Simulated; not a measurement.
# The cost of calculations on SnSiH2Br

SnSiH2Br has 5 atoms, and is taken here as neutral and with spin multiplicity 2. A run at the r²SCAN-D4/def2-SVP level (86 basis functions) took 12 s, on 1 thread of an Intel Xeon at 2.5 GHz (Skylake/Cascade Lake). Every run below took under a minute.

Neighbour distances include: Sn–Br 2.66 Å, Sn–Si 2.63 Å, Si–Br 2.82 Å, Sn–H 1.86 Å. Single points, computed with an electronic-structure code. Settings: unrestricted. Each one ran with 1 thread of an Intel Xeon at 2.5 GHz (Skylake/Cascade Lake).

| Method | Basis | Energy (hartree) | Wall time | Notes |
| --- | --- | --- | --- | --- |
| r²SCAN-D4 | def2-SVP (86 functions) | −3078.76574 | 12 s | no search from other starts; core potential |
| HF | STO-3G (56 functions) | −8794.67858 | 11 s |  |

No ratio is drawn from the two times, since the runs differ in settings. A busy host probably lengthened the run of HF/STO-3G.

The r²SCAN-D4/def2-SVP run was launched with `dft run input.yaml --threads 1 --pin off --max-ram 2610MiB --events-out events.jsonl --progress --plain --runs-dir runs`.

Each time is the wall time of a single run on a shared host, where other jobs can slow it. The times of the program are those of a development build of December 2026. Unless noted, its times include a search for a lower state from other starts. Results belong to these settings; their convergence is not shown here.
